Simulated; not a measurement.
How long does r²SCAN take for SnSiNH4?

SnSiNH4 (SMILES N=[SiH][SnH2]) has 7 atoms, and is taken here as neutral and with spin multiplicity 2. A run at the r²SCAN-D4/def2-SVP level (78 basis functions) took 4.8 s, on 1 thread of an AMD EPYC 7R43 (Zen 3). Every run below took under ten seconds.

Neighbour distances include: Sn–Si 2.61 Å, Si–N 1.61 Å, Sn–H 1.78 Å, Si–H 1.46 Å. Single points, run with an electronic-structure code. Settings: unrestricted. Hardware for each run: 1 thread of an AMD EPYC 7R43 (Zen 3).

Method     Basis                    Energy (hartree)  Wall time  Notes
r²SCAN-D4  def2-SVP (78 functions)  −560.75049        4.8 s      no search from other starts; core potential
HF         STO-3G (45 functions)    −6304.85233       3.9 s

No cost ratio is given, since the runs differ in settings. ⟨S²⟩ of the unrestricted determinant reaches 1.31, against 0.75 for a pure spin state.

The r²SCAN-D4/def2-SVP run was launched with:
    dft run input.yaml --threads 1 --pin off --max-ram 2610MiB --events-out events.jsonl --progress --plain --runs-dir runs

Each time is the wall time of a single run on a shared host, where other jobs can slow it. The program was a development build of December 2026, and later builds may differ in speed. Unless noted, its times include a search for a lower state from other starts. Results belong to these settings; their convergence is not shown here.
